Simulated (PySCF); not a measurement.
# CH6O2SeSi at 5 levels of theory: results, times and hardware

CH6O2SeSi (SMILES C[Se](=O)(=O)[SiH3]) has 11 atoms, and is taken here as neutral and with spin multiplicity 1. An NMR calculation at the B3LYP/pcSseg-2 level (298 basis functions) finished in 49 s in PySCF, on 1 thread of an Arm Neoverse V1. Every run below took under five minutes.

Neighbour distances include: Si–Se 2.37 Å, Se–O 1.62 Å, C–Se 1.93 Å, Si–H 1.48 to 1.49 Å. NMR calculations, computed with PySCF 2.14.0 (with in-house routines). Settings: pcSseg-2 (298 functions); density fitting. Each one ran with 1 thread of an Arm Neoverse V1.
- LDA: 70 s; mean C shielding 127.9 ppm, mean H shielding 27.05 ppm, HOMO–LUMO gap 4.37 eV
- PBE: 63 s; mean C shielding 131.0 ppm, mean H shielding 27.61 ppm, HOMO–LUMO gap 4.48 eV
- B3LYP: 49 s; mean C shielding 132.7 ppm, mean H shielding 27.93 ppm, HOMO–LUMO gap 6.18 eV
- CAM-B3LYP: 67 s; mean C shielding 136.5 ppm, mean H shielding 27.89 ppm, HOMO–LUMO gap 8.90 eV
- PBE0: 55 s; mean C shielding 139.0 ppm, mean H shielding 27.77 ppm, HOMO–LUMO gap 6.65 eV

With matching settings and hardware, PBE0 took about 0.87 times as long as PBE. A ratio under one can come from fewer iterations or a quieter host.

Times are wall-clock times, each measured once on a shared host, where other jobs can slow it. Results belong to these settings; their convergence is not shown here.
